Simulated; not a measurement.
# GaSiNHCl2 at 2 levels of theory: results, times and hardware

GaSiNHCl2 (SMILES Cl[Si]1[NH][Ga]1[Cl]) has 6 atoms, and is taken here as neutral and with spin multiplicity 2. A run at the r²SCAN-D4/def2-SVP level (105 basis functions) took 2.1 s, on 2 threads of an Intel Xeon 6975P-C (Granite Rapids). Every run below took under ten seconds.

Neighbour distances include: Ga–Cl 2.17 Å, Ga–Si 2.63 Å, Ga–N 2.11 Å, Si–Cl 2.07 Å. Single points, computed with an electronic-structure code. Settings: unrestricted. Hardware for each run: 2 threads of an Intel Xeon 6975P-C (Granite Rapids).
- r²SCAN-D4 (def2-SVP, 105 functions; no search from other starts): 2.1 s; energy −3189.39807 hartree
- HF (STO-3G, 51 functions): 5.7 s; energy −3150.14231 hartree

No cost ratio is given, since the runs differ in settings. ⟨S²⟩ of the unrestricted determinant reaches 0.98, against 0.75 for a pure spin state.

The r²SCAN-D4/def2-SVP run was launched with `dft run input.yaml --threads 2 --pin off --max-ram 4350MiB --events-out events.jsonl --progress --plain --runs-dir runs`.

Each time is the wall time of a single run on a shared host, where other jobs can slow it. The times of the program are those of a development build of December 2026. Unless noted, its times include a search for a lower state from other starts. Results belong to these settings; their convergence is not shown here.
